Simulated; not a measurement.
# What HF and r²SCAN cost for ZnSi2ClF2

ZnSi2ClF2 has 6 atoms, and is taken here with a charge of +1 and with spin multiplicity 1. A run at the r²SCAN-D4/def2-SVP level (113 basis functions) finished in 2.1 s, on 2 threads of an Intel Xeon Platinum 8259CL (Cascade Lake). Every run below took under ten seconds.

Neighbour distances: Zn–Si 2.51 Å, Si–Cl 2.00 Å, Si–Si 2.39 Å, Si–F 1.58 to 1.59 Å. Single points, run with an electronic-structure code. Hardware for each run: 2 threads of an Intel Xeon Platinum 8259CL (Cascade Lake).
- r²SCAN-D4 (def2-SVP, 113 functions; no search from other starts): 2.1 s; energy −3017.16889 hartree, HOMO–LUMO gap 2.22 eV
- HF (STO-3G, 55 functions): 3.0 s; energy −2979.00719 hartree

No cost ratio is given, since the runs differ in settings.

The r²SCAN-D4/def2-SVP run was launched with `dft run input.yaml --threads 2 --pin off --max-ram 4350MiB --events-out events.jsonl --progress --plain --runs-dir runs`.

Times are wall-clock times, each measured once on a shared host, where other jobs can slow it. The times of the program are those of a development build of December 2026. Unless noted, its times include a search for a lower state from other starts. Results belong to these settings; their convergence is not shown here.
